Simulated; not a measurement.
# The cost of calculations on In14CO24

The system is a supercell of composition In14CO24 with a charge of −2 per cell. A run at the PBE0 level (39 atoms, 1×1×1 shifted k mesh) finished in 74 s, on 8 threads of an AMD EPYC 9R45 (Zen 5), building on an earlier run. Every run below took under five minutes.

Cell: 39 atoms, edges of 8.910 Å, angles of 109.5°, 13.96 Å³ per atom. Single points with forces, run with an electronic-structure code. Settings: plane waves to 420 eV with PAW (an earlier set); a 1×1×1 shifted k mesh; no spin polarisation. Each one ran with 8 threads of an AMD EPYC 9R45 (Zen 5).

| Method | Gap (eV) | Largest force (eV/Å) | Wall time | Notes |
| --- | --- | --- | --- | --- |
| PBE | 0.04 | 1.685 | 3.8 s |  |
| PBE0 | 1.10 | 2.006 | 74 s | started from an earlier run |

No cost ratio is given, since the runs differ in settings. The gap is 1.06 eV wider with PBE0 than with PBE. At one k point in this cell, the results of PBE0 may be off. The forces show that the atoms are well away from equilibrium.

The PBE0 run was launched with `dft run input.yaml --threads 8 --pin off --max-ram 19783MiB --backend cpu --events-out ev --progress --plain --runs-dir out`.

Each time is the wall time of a single run on a host shared with other jobs, which makes it rough. The times of the program are those of a development build of December 2026. Gaps lie between the cell's highest filled and lowest empty level on the k mesh. The 1×1×1 mesh is coarse, and a denser one would cost more. The results hold for the settings shown, and need not be converged.
